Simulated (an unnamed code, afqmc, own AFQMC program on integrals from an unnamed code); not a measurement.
AlH3 at 15 levels of theory: results, times and hardware

AlH3 has 4 atoms, and is taken here as neutral and with spin multiplicity 5, which need not be its ground state. A run at the CCSD(T)/def2-QZVPP level (160 basis functions) took 6.0 s in the unnamed code, on one NVIDIA H100 GPU and 1 thread of an AMD EPYC 7R13 (Zen 3).

Neighbour distances: Al–H 1.59 to 1.84 Å. Single points, computed with the unnamed code.

Method          Basis                       Energy (hartree)  Correlation energy (hartree)  Wall time  Hardware                                           Notes
PBE             aug-cc-pVDZ (54 functions)  −243.68782        –                             2.4 s      1 thread, AMD EPYC 7R13 (Zen 3)                    unrestricted
r²SCAN          aug-cc-pVDZ (54 functions)  −243.80802        –                             5.5 s      1 thread, AMD EPYC 7R13 (Zen 3)                    unrestricted
HF              aug-cc-pVDZ (54 functions)  −243.30413        –                             0.67 s     1 thread, AMD EPYC 7R13 (Zen 3)                    unrestricted
B3LYP           aug-cc-pVDZ (54 functions)  −243.84266        –                             1.2 s      1 thread, AMD EPYC 7R13 (Zen 3)                    unrestricted
PBE0            aug-cc-pVDZ (54 functions)  −243.71388        –                             1.2 s      1 thread, AMD EPYC 7R13 (Zen 3)                    unrestricted
ωB97M-V         aug-cc-pVDZ (54 functions)  −243.77147        –                             5.5 s      1 thread, AMD EPYC 7R13 (Zen 3)                    unrestricted
B2PLYP          aug-cc-pVDZ (54 functions)  −243.68913        –                             1.8 s      1 thread, AMD EPYC 7R13 (Zen 3)                    5 frozen orbitals; unrestricted
MP2             def2-SVPD (48 functions)    −243.27604        −0.05031                      0.54 s     1 thread, Intel Xeon 6975P-C (Granite Rapids)      5 frozen orbitals; unrestricted
RPA@PBE         aug-cc-pVDZ (54 functions)  −243.44589        −0.15567                      3.2 s      1 thread, AMD EPYC 7R13 (Zen 3)                    5 frozen orbitals; unrestricted
SC-NEVPT2(6,9)  def2-mTZVP (31 functions)   −243.32465        –                             5.5 s      1 thread, Arm Neoverse V2                          frozen core; restricted open-shell
CCSD(T)         aug-cc-pVDZ (54 functions)  −243.37383        −0.06968                      2.1 s      1 thread, AMD EPYC 7R13 (Zen 3)                    5 frozen orbitals; unrestricted
CCSD(T)         def2-QZVPP (160 functions)  −243.40190        −0.08150                      6.0 s      1 × NVIDIA H100 + 1 thread, AMD EPYC 7R13 (Zen 3)  5 frozen orbitals; unrestricted
CCSDT(Q)        aug-cc-pVDZ (54 functions)  −243.37442        −0.07027                      14 s       1 thread, AMD EPYC 7R13 (Zen 3)                    5 frozen orbitals; unrestricted
CCSDTQ          cc-pVDZ (33 functions)      −243.36009        −0.06503                      7.0 s      1 × NVIDIA H100 + 1 thread, AMD EPYC 7R13 (Zen 3)  5 frozen orbitals; unrestricted
full CI         cc-pVDZ (33 functions)      −243.36008        –                             7.0 s      1 × NVIDIA H100 + 1 thread, AMD EPYC 7R13 (Zen 3)  5 frozen orbitals; restricted open-shell

No ratio to PBE/aug-cc-pVDZ is drawn for the higher levels, because of different hardware or settings or searches for a lower state. CCSDT(Q)/aug-cc-pVDZ lies 0.59 millihartree below CCSD(T)/aug-cc-pVDZ.

The geometry is the same as above. Single point, run with afqmc (an in-house AFQMC program). Settings: cc-pVDZ (33 functions); unrestricted; 6 correlated electrons; integrals made beforehand; AFQMC/CISD (phaseless, with the CISD trial state; statistical error 0.02 millihartree) on one NVIDIA H100 GPU and 2 threads of an AMD EPYC 7R13 (Zen 3). Result: energy −243.35998 hartree.

The CCSD(T)/def2-QZVPP run was launched with:
    dft run in.yaml --threads 1 --pin off --events-out ev --progress --plain --max-ram 24576MiB --backend cuda --devices 0, --max-vram 18GiB

Times are wall-clock times, each measured once on a shared host, where other jobs can slow it. Other jobs may have used the GPU too. The times of the unnamed code are those of a development build of December 2026. Unless noted, its times include a search for a lower state from other starts. Results belong to these settings; their convergence is not shown here.
